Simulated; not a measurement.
How long does HSE06 take for In3AlAs4?

The system is a crystal of composition In3AlAs4. A run at the HSE06 level (8 atoms, 4×4×4 k mesh) needed 7.0 min, on 4 threads of an Arm Neoverse V1. Every run below took under ten minutes.

Cell: 8 atoms, space group R3m, edges of 14.082 Å, angles of 17.3°, 27.02 Å³ per atom. Single points with forces, stress, bands on a path and fields on a grid, computed with an electronic-structure code. Settings: no spin polarisation. Each one ran with 4 threads of an Arm Neoverse V1.

Method  Basis        k mesh  Gap (eV)  Pressure (GPa)  Largest force (eV/Å)  Wall time
PBE     PAW, 420 eV  8×8×8   0.05      2.0             0.060                 49 s
r²SCAN  PAW, 500 eV  8×8×8   0.52      0.0             0.002                 72 s
HSE06   PAW, 420 eV  4×4×4   0.81      0.1             0.016                 7.0 min

No ratio to PBE is drawn for r²SCAN or HSE06, since the runs differ in settings.

Starting cell: 8 atoms, space group R3m, edges of 14.241 Å, angles of 17.3°, 27.98 Å³ per atom. Relaxation of cell and atoms, run with an electronic-structure code. Further output: fields on a grid. Settings: plane waves to 500 eV with PAW; a 6×6×6 k mesh; no spin polarisation. r²SCAN took 2.6 min on 4 threads of an Arm Neoverse V1. Result: relaxed volume 27.02 Å³/atom, gap 0.52 eV.

The HSE06 run was launched with:
    dft run input.yaml --threads 4 --pin off --max-ram 6451MiB --backend cpu --events-out ev --progress --plain --runs-dir out

Times are wall-clock times, each measured once on a host shared with other jobs, which makes it rough. The times of the program are those of a development build of December 2026. Gaps are read on the k mesh, which can miss the band edges. The results hold for the settings shown, and need not be converged.
